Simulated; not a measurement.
# What PBE and PBE0 cost for C5Si4

C5Si4 has 9 atoms, and is taken here with a charge of −1 and with spin multiplicity 2. A run at the PBE0-D4/def2-TZVPD level (357 basis functions) needed 29 s, on 4 threads of an Intel Xeon Platinum 8488C (Sapphire Rapids).

Neighbour distances: Si–Si 2.64 to 2.65 Å, Si–C 1.81 to 2.29 Å, C–C 1.42 to 1.44 Å. Single points, run with an electronic-structure code. Settings: def2-TZVPD (357 functions); unrestricted; no search from other starts. Each run used 4 threads of an Intel Xeon Platinum 8488C (Sapphire Rapids).
- PBE-D4 (started from an earlier run): 15 s; energy −1347.63899 hartree
- PBE0-D4: 29 s; energy −1347.72547 hartree

No cost ratio is given, since the runs differ in settings.

The PBE0-D4 run was launched with `dft run in.yaml --threads 4 --pin off --events-out ev --progress --plain --max-ram 4787MiB`.

Times are wall-clock times, each measured once on a host shared with other jobs, which makes it rough. The program was a development build of December 2026, and later builds may differ in speed. The results hold for the settings shown, and need not be converged.
